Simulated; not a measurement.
# Li2CuPO4 at 2 levels of theory: results, times and hardware

The system is a periodic cell of composition Li2CuPO4. A run at the r²SCAN level (24 atoms, 6×6×2 k mesh) took 2.1 min, on 1 thread of an Arm Neoverse V1.

Cell: 24 atoms, space group P3_121, edges of 4.965, 4.965 and 12.030 Å, angles of 90°, 90° and 120°, 10.70 Å³ per atom. Single points with forces, stress, populations and field gradients, run with an electronic-structure code. Settings: a 6×6×2 k mesh; no spin polarisation. Each one ran with 1 thread of an Arm Neoverse V1.

| Method | Basis | Gap (eV) | Pressure (GPa) | Largest force (eV/Å) | Wall time |
| --- | --- | --- | --- | --- | --- |
| PBE | PAW, 420 eV | 2.07 | 0.2 | 0.438 | 69 s |
| r²SCAN | PAW, 500 eV | 2.42 | −4.8 | 0.539 | 2.1 min |

No ratio is drawn from the two times, since the runs differ in settings.

The r²SCAN run was launched with `dft run input.yaml --threads 1 --pin off --max-ram 2560MiB --backend cpu --events-out ev --progress --plain --runs-dir out`.

Each time is the wall time of a single run on a shared host, where other jobs can slow it. The program was a development build of December 2026, and later builds may differ in speed. Gaps are read on the k mesh, which can miss the band edges. The results hold for the settings shown, and need not be converged.
